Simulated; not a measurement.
# Timings for Li5Ga4: PBE and r²SCAN

The system is a crystal of composition Li5Ga4. A relaxation of cell and atoms at the r²SCAN level (9 atoms, 12×12×6 k mesh) finished in 92 s, on 4 threads of an Arm Neoverse V1. Every run below took under five minutes.

Starting cell: 9 atoms, space group P-3m1, edges of 4.314, 4.314 and 8.219 Å, angles of 90°, 90° and 120°, 14.72 Å³ per atom. Relaxations of cell and atoms, run with an electronic-structure code. Settings: a 12×12×6 k mesh; no spin polarisation.

| Method | Basis | Relaxed volume (Å³/atom) | Gap (eV) | Wall time | Hardware |
| --- | --- | --- | --- | --- | --- |
| PBE | PAW, 420 eV | 15.22 | none | 2.7 min | 1 thread, Arm Neoverse V2 |
| r²SCAN | PAW, 500 eV | 14.77 | none | 92 s | 4 threads, Arm Neoverse V1 |

No cost ratio is given, since the runs differ in hardware and settings.

The r²SCAN run was launched with `dft run input.yaml --threads 4 --pin off --max-ram 8192MiB --backend cpu --events-out ev --progress --plain --runs-dir out`.

Each time is the wall time of a single run on a host shared with other jobs, which makes it rough. The times of the program are those of a development build of December 2026. Results belong to these settings; their convergence is not shown here.
